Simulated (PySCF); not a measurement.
# The cost of calculations on CH2ClNSn

CH2ClNSn (SMILES N#[C][SnH2][Cl]) has 6 atoms, and is taken here as neutral and with spin multiplicity 1. A run at the CCSD(T)/3-21G level (66 basis functions) needed 3.6 s in PySCF, on 1 thread of an Intel Xeon at 2.7 GHz.

Neighbour distances: Sn–Cl 2.31 Å, Sn–C 2.11 Å, C–N 1.15 Å, Sn–H 1.69 Å. The geometry need not be a minimum. Single points, computed with PySCF 2.14.0.

| Method | Basis | Energy (hartree) | Correlation energy (hartree) | HOMO–LUMO gap (eV) | Dipole (D) | Wall time | Hardware | Notes |
| --- | --- | --- | --- | --- | --- | --- | --- | --- |
| PBE | def2-SVP (82 functions) | −768.03151 | – | 5.39 | 3.66 | 28 s | 1 thread, Intel Xeon at 2.7 GHz | core potential; also forces |
| r²SCAN | def2-SVP (82 functions) | −768.33579 | – | 6.00 | 3.86 | 40 s | 1 thread, Intel Xeon at 2.7 GHz | core potential; also forces |
| HF | def2-SVP (82 functions) | −766.12843 | – | 14.17 | 4.18 | 7.2 s | 1 thread, Intel Xeon at 2.7 GHz | core potential; also forces |
| PBE0 | def2-SVP (82 functions) | −768.08260 | – | 7.67 | 3.87 | 29 s | 1 thread, Intel Xeon at 2.7 GHz | core potential; also forces |
| MP2 | cc-pVDZ-PP (79 functions) | −766.89600 | −0.53732 | – | – | 1.3 s | 1 thread, AMD EPYC 9R45 (Zen 5) | core potential |
| CCSD(T) | 3-21G (66 functions) | −6546.89560 | −0.32473 | – | – | 3.6 s | 1 thread, Intel Xeon at 2.7 GHz | 25 frozen orbitals |

At the same numerical settings on the same kind of machine, r²SCAN/def2-SVP took about 1.4 times as long as PBE/def2-SVP, and PBE0/def2-SVP about as long. No ratio to PBE/def2-SVP is drawn for MP2/cc-pVDZ-PP or CCSD(T)/3-21G, since the runs differ in hardware or settings.

The CCSD(T)/3-21G run was launched with `OMP_NUM_THREADS=1 python calc.py`.

Each time is the wall time of a single run on a shared host, where other jobs can slow it. Results belong to these settings; their convergence is not shown here.
